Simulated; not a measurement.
# What PBE and r²SCAN cost for Ga5As2P3

The system is a crystal of composition Ga5As2P3. A run at the r²SCAN level (10 atoms, 10×10×10 k mesh) finished in 8.6 min, on 4 threads of an AMD EPYC 7R43 (Zen 3). Every run below took under ten minutes.

Cell: 10 atoms, space group I-4m2, edges of 14.293 Å, angles of 164.1°, 164.1° and 22.6°, 21.95 Å³ per atom. Single points with forces and stress, run with an electronic-structure code. Settings: no spin polarisation. Hardware for each run: 4 threads of an AMD EPYC 7R43 (Zen 3).

| Method | Basis | k mesh | Gap (eV) | Pressure (GPa) | Largest force (eV/Å) | Wall time | Notes |
| --- | --- | --- | --- | --- | --- | --- | --- |
| LDA | PAW, 420 eV | 10×10×10 | 0.73 | −4.9 | 0.047 | 3.9 min | also bands on a path, DOS, Bader charges and populations |
| PBE | PAW, 420 eV | 6×6×6 | 0.94 | 0.0 | 0.003 | 11 s |  |
| r²SCAN | PAW, 500 eV | 10×10×10 | 1.43 | −2.6 | 0.056 | 8.6 min | also bands on a path, DOS, Bader charges, populations and fields on a grid |

No ratio to PBE is drawn for r²SCAN, since the runs differ in settings.

The r²SCAN run was launched with `dft run input.yaml --threads 4 --pin off --max-ram 8192MiB --backend cpu --events-out ev --progress --plain --runs-dir out`.

Times are wall-clock times, each measured once on a shared host, where other jobs can slow it. The program was a development build of December 2026, and later builds may differ in speed. Gaps are read on the k mesh, which can miss the band edges. Results belong to these settings; their convergence is not shown here.
